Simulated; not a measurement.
# How long does r²SCAN take for Zr3Al2?

The system is a crystal of composition Zr3Al2. A relaxation of cell and atoms at the r²SCAN level (20 atoms, 6×6×6 k mesh) finished in 4.2 min, on 8 threads of an Arm Neoverse N1. Every run below took under five minutes.

Starting cell: 20 atoms, space group P4_2/mnm, edges of 7.654, 7.654 and 6.983 Å, angles of 90°, 20.45 Å³ per atom. Relaxations of cell and atoms, computed with an electronic-structure code. Settings: a 6×6×6 k mesh; no spin polarisation.

| Method | Basis | Relaxed volume (Å³/atom) | Gap (eV) | Wall time | Hardware |
| --- | --- | --- | --- | --- | --- |
| LDA | PAW (an earlier set), 420 eV | 19.45 | none | 2.2 min | 8 threads, Intel Xeon 6975P-C (Granite Rapids) |
| PBE | PAW (an earlier set), 420 eV | 20.51 | none | 83 s | 8 threads, Intel Xeon 6975P-C (Granite Rapids) |
| r²SCAN | PAW (an earlier set), 500 eV | 20.47 | none | 4.2 min | 8 threads, Arm Neoverse N1 |

No ratio to PBE is drawn for r²SCAN, since the runs differ in hardware and settings.

The r²SCAN run was launched with `dft run input.yaml --threads 8 --pin off --max-ram 22528MiB --backend cpu --events-out ev --progress --plain --runs-dir out`.

Times are wall-clock times, each measured once on a host shared with other jobs, which makes it rough. The program was a development build of December 2026, and later builds may differ in speed. The results hold for the settings shown, and need not be converged.
